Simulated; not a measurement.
What PBE and CCSD(T) cost for CH5B2ClO

CH5B2ClO has 10 atoms, and is taken here as neutral and with spin multiplicity 1. A run at the CCSD(T)/def2-TZVPP level (236 basis functions) finished in 67 s, on 4 threads of an AMD EPYC 7R43 (Zen 3). Every run below took under five minutes.

Neighbour distances include: B–Cl 1.75 Å, C–O 1.48 Å, B–O 1.69 Å, B–C 1.56 Å. Single points, run with an electronic-structure code. Each run used 4 threads of an AMD EPYC 7R43 (Zen 3).

Method     Basis                       Energy (hartree)  Correlation energy (hartree)  HOMO–LUMO gap (eV)  Dipole (D)  Wall time  Notes
PBE-D4     def2-TZVPP (236 functions)  −625.90143        –                             3.83                3.12        1.7 s      also forces
r²SCAN-D4  def2-TZVPP (236 functions)  −626.17781        –                             4.39                3.19        3.1 s      also forces
PBE0-D4    def2-TZVPP (236 functions)  −625.95654        –                             6.09                –           1.9 s
ωB97M-V    def2-TZVPP (236 functions)  −626.20876        –                             10.31               3.08        6.5 s      also forces
ωB97X-V    def2-TZVPP (236 functions)  −626.18930        –                             10.69               –           4.2 s
B2PLYP     def2-TZVPP (236 functions)  −626.03305        –                             –                   –           3.6 s      9 frozen orbitals
MP2        def2-QZVPP (448 functions)  −625.46002        −0.86908                      –                   –           14 s       9 frozen orbitals
CCSD(T)    def2-TZVPP (236 functions)  −625.46039        −0.88952                      –                   –           67 s       9 frozen orbitals

At the same numerical settings on the same kind of machine, r²SCAN-D4/def2-TZVPP took about 1.8 times as long as PBE-D4/def2-TZVPP, and ωB97M-V/def2-TZVPP about 3.8 times. No ratio to PBE-D4/def2-TZVPP is drawn for the other higher levels, since the runs differ in settings.

The CCSD(T)/def2-TZVPP run was launched with:
    dft run in.yaml --threads 4 --pin off --events-out ev --progress --plain --max-ram 10444MiB

Each time is the wall time of a single run on a shared host, where other jobs can slow it. The times of the program are those of a development build of December 2026. Unless noted, its times include a search for a lower state from other starts. The results hold for the settings shown, and need not be converged.
